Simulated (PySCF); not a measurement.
How long does PBE0 take for C4H5F3O?

C4H5F3O (SMILES CC(F)=COC(F)F) has 13 atoms, and is taken here as neutral and with spin multiplicity 1. An NMR calculation at the PBE0/pcSseg-1 level (161 basis functions) took 29 s in PySCF, on 1 thread of an Intel Xeon Platinum 8375C (Ice Lake).

Neighbour distances: C–F 1.30 to 1.38 Å, C–O 1.38 to 1.41 Å, C–C 1.36 to 1.46 Å, C–H 1.08 to 1.17 Å. TDDFT calculation with polarisability and fields on a grid, run with PySCF 2.14.0 (with in-house routines). Settings: def2-SVPD (212 functions); density fitting. CAM-B3LYP (5 singlets and 2 triplets) took 42 s on 1 thread of an Intel Xeon Platinum 8375C (Ice Lake). Result: lowest singlet excitation 6.25 eV, HOMO–LUMO gap 9.45 eV.

The geometry is the same as above. NMR calculation with field gradients and fields on a grid, computed with PySCF 2.14.0 (with in-house routines). Settings: pcSseg-1 (161 functions); density fitting. PBE0 took 29 s on 1 thread of an Intel Xeon Platinum 8375C (Ice Lake). Result: mean C shielding 77.1 ppm, mean H shielding 26.64 ppm, HOMO–LUMO gap 7.14 eV.

Each time is the wall time of a single run on a host shared with other jobs, which makes it rough. Results belong to these settings; their convergence is not shown here.
